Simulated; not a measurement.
# How long does r²SCAN take for Nb2SiO3?

The system is a crystal of composition Nb2SiO3. A run at the r²SCAN level (12 atoms, 6×6×6 k mesh) took 57 s, on 1 thread of an AMD EPYC 9R45 (Zen 5). Every run below took under five minutes.

Cell: 12 atoms, space group Pc, edges of 5.358, 5.335 and 5.314 Å, angles of 90°, 97.1° and 90°, 12.56 Å³ per atom. Single points with forces and stress, computed with an electronic-structure code. Settings: a 6×6×6 k mesh; no spin polarisation. Each run used 1 thread of an AMD EPYC 9R45 (Zen 5).

| Method | Basis | Gap (eV) | Pressure (GPa) | Largest force (eV/Å) | Wall time | Notes |
| --- | --- | --- | --- | --- | --- | --- |
| PBE | PAW, 420 eV | none | 0.0 | 0.005 | 2.8 min | also bands on a path, DOS, populations and fields on a grid |
| r²SCAN | PAW, 500 eV | none | −3.4 | 0.210 | 57 s |  |

No cost ratio is given, since the runs differ in settings.

The r²SCAN run was launched with `dft run input.yaml --threads 1 --pin off --max-ram 2560MiB --backend cpu --events-out ev --progress --plain --runs-dir out`.

Times are wall-clock times, each measured once on a host shared with other jobs, which makes it rough. The times of the program are those of a development build of December 2026. The results hold for the settings shown, and need not be converged.
